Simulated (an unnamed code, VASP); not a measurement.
# Timings for CsTeF5: PBE and r²SCAN

The system is a periodic cell of composition CsTeF5. A run at the r²SCAN level (28 atoms, 2×3×3 k mesh) finished in 2.2 min in the unnamed code, on 1 thread of an Intel Xeon Platinum 8259CL (Cascade Lake).

Cell: 28 atoms, space group Pnma, edges of 10.095, 6.625 and 8.213 Å, angles of 90°, 19.62 Å³ per atom. Single points with forces, stress, populations and field gradients, run with the unnamed code. Settings: a 2×3×3 k mesh; no spin polarisation. Hardware for each run: 1 thread of an Intel Xeon Platinum 8259CL (Cascade Lake).

| Method | Basis | Gap (eV) | Pressure (GPa) | Largest force (eV/Å) | Wall time |
| --- | --- | --- | --- | --- | --- |
| PBE | PAW, 420 eV | 4.91 | 3.6 | 0.690 | 67 s |
| r²SCAN | PAW, 500 eV | 5.46 | 0.4 | 0.017 | 2.2 min |

No cost ratio is given, since the runs differ in settings.

The cell is the same as above. Single point with forces, stress and field gradients, computed with VASP 6.6.1. Settings: plane waves to 580 eV with PAW (Cs_sv, F, Te); a 2×3×3 k mesh; no spin polarisation. r²SCAN result: gap 5.36 eV, pressure 0.1 GPa, largest force 0.015 eV/Å.

The r²SCAN (unnamed code) run was launched with `dft run input.yaml --threads 1 --pin off --max-ram 2560MiB --backend cpu --events-out ev --progress --plain --runs-dir out`.

Each time is the wall time of a single run on a shared host, where other jobs can slow it. The times of the unnamed code are those of a development build of December 2026. Gaps are read on the k mesh, which can miss the band edges. Results belong to these settings; their convergence is not shown here.
